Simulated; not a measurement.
# AgPHF3 at 3 levels of theory: results, times and hardware

AgPHF3 has 6 atoms, and is taken here as neutral and with spin multiplicity 3, which need not be its ground state. A run at the PBE0-D4/def2-TZVP level (176 basis functions) took 9.0 s, on 4 threads of an Arm Neoverse V2. Every run below took under a minute.

Neighbour distances: Ag–P 2.38 Å, P–F 1.58 Å, Ag–H 1.64 Å. Single points, computed with an electronic-structure code. Settings: def2-TZVP (176 functions); unrestricted; no search from other starts; core potential. Each one ran with 4 threads of an Arm Neoverse V2.
- PBE-D4 (started from an earlier run): 4.9 s; energy −788.17165 hartree
- r²SCAN-D4 (started from an earlier run): 13 s; energy −788.49787 hartree
- PBE0-D4: 9.0 s; energy −788.16900 hartree

No ratio to PBE-D4 is drawn for r²SCAN-D4 or PBE0-D4, because of different settings or a start from an earlier run.

The PBE0-D4 run was launched with `dft run in.yaml --threads 4 --pin off --events-out ev --progress --plain --max-ram 3916MiB`.

Times are wall-clock times, each measured once on a shared host, where other jobs can slow it. The program was a development build of December 2026, and later builds may differ in speed. The results hold for the settings shown, and need not be converged.
